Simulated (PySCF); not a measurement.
# Timings for C5H12BNO: KT2 and PBE0

C5H12BNO (SMILES [H]N=CC1CCC[O+]1[BH3-]) has 20 atoms, and is taken here as neutral and with spin multiplicity 1. An NMR calculation at the PBE0/pcSseg-1 level (196 basis functions) took 23 s in PySCF, on 1 thread of an Intel Xeon 6975P-C (Granite Rapids). Every run below took under a minute.

Neighbour distances include: C–O 1.44 to 1.45 Å, B–O 1.62 Å, C–N 1.26 Å, C–C 1.51 to 1.53 Å. NMR calculations, computed with PySCF 2.14.0 (with in-house routines). Settings: pcSseg-1 (196 functions); density fitting. Hardware for each run: 1 thread of an Intel Xeon 6975P-C (Granite Rapids).

| Method | Mean C shielding (ppm) | Mean H shielding (ppm) | HOMO–LUMO gap (eV) | Wall time | Notes |
| --- | --- | --- | --- | --- | --- |
| KT2 | 104.9 | 27.15 | 4.41 | 34 s |  |
| PBE0 | 103.9 | 27.22 | 7.24 | 23 s | continuum solvent, chloroform |

No cost ratio is given, since the runs differ in settings.

Times are wall-clock times, each measured once on a host shared with other jobs, which makes it rough. The results hold for the settings shown, and need not be converged.
